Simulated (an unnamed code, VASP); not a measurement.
# The cost of calculations on RuHg

The system is a crystal of composition RuHg. A run at the r²SCAN+U level (2 atoms, 8×8×8 k mesh) finished in 1.7 min in VASP, with 1 MPI rank on an AMD EPYC 7R13 (Zen 3).

Starting cell: 2 atoms, space group Pm-3m, edges of 3.240, 3.240 and 3.242 Å, angles of 90°, 17.02 Å³ per atom. Relaxation of cell and atoms, computed with the unnamed code. Settings: plane waves to 420 eV with PAW; a 14×14×14 k mesh; no spin polarisation; PBE. Result: relaxed volume 17.05 Å³/atom, no gap.

Another cell: 2 atoms, space group P4/mmm, edges of 3.019, 3.019 and 3.175 Å, angles of 90°, 14.47 Å³ per atom. Single point with forces and stress, computed with VASP 6.6.1. Settings: plane waves to 550 eV with PAW (Hg, Ru_pv); an 8×8×8 k mesh; no spin polarisation. r²SCAN+U (U = 3.42 eV on Hg) took 1.7 min with 1 MPI rank on an AMD EPYC 7R13 (Zen 3). Result: no gap, pressure 35.8 GPa.

The time of r²SCAN+U includes a first step with PBE, which took 22 s.

Each step of the r²SCAN+U run was launched with `mpirun -np 1 vasp_std > vasp.out`.

Times are wall-clock times, each measured once on a shared host, where other jobs can slow it. Results belong to these settings; their convergence is not shown here.
